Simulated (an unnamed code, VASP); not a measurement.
# Ba3GaN3: results and run times by method

The system is a crystal of composition Ba3GaN3. A run at the r²SCAN level (14 atoms, 4×4×5 k mesh) finished in 16 min in VASP, with 1 MPI rank on an Intel Xeon Platinum 8488C (Sapphire Rapids).

Starting cell: 14 atoms, space group P6_3/m, edges of 8.080, 8.080 and 5.791 Å, angles of 90°, 90° and 120°, 23.39 Å³ per atom. Relaxation of the atoms, computed with the unnamed code. Further output: populations and field gradients. Settings: plane waves to 420 eV with PAW; a 4×4×5 k mesh; no spin polarisation; PBE. Result: gap 0.43 eV.

Cell: 14 atoms, space group P6_3/m, edges of 8.080, 8.080 and 5.791 Å, angles of 90°, 90° and 120°, 23.39 Å³ per atom. Single point with forces, stress and field gradients, computed with VASP 6.6.1. Settings: plane waves to 520 eV with PAW (Ba_sv, Ga_d, N); a 4×4×5 k mesh; no spin polarisation. r²SCAN took 16 min with 1 MPI rank on an Intel Xeon Platinum 8488C (Sapphire Rapids). Result: gap 0.63 eV, pressure 0.0 GPa, largest force 0.226 eV/Å.

The time of r²SCAN includes a first step with PBE, which took 4.7 min.

Each step of the r²SCAN run was launched with `mpirun -np 1 vasp_std > vasp.out`.

Times are wall-clock times, each measured once on a host shared with other jobs, which makes it rough. Gaps are read on the k mesh, which can miss the band edges. The results hold for the settings shown, and need not be converged.
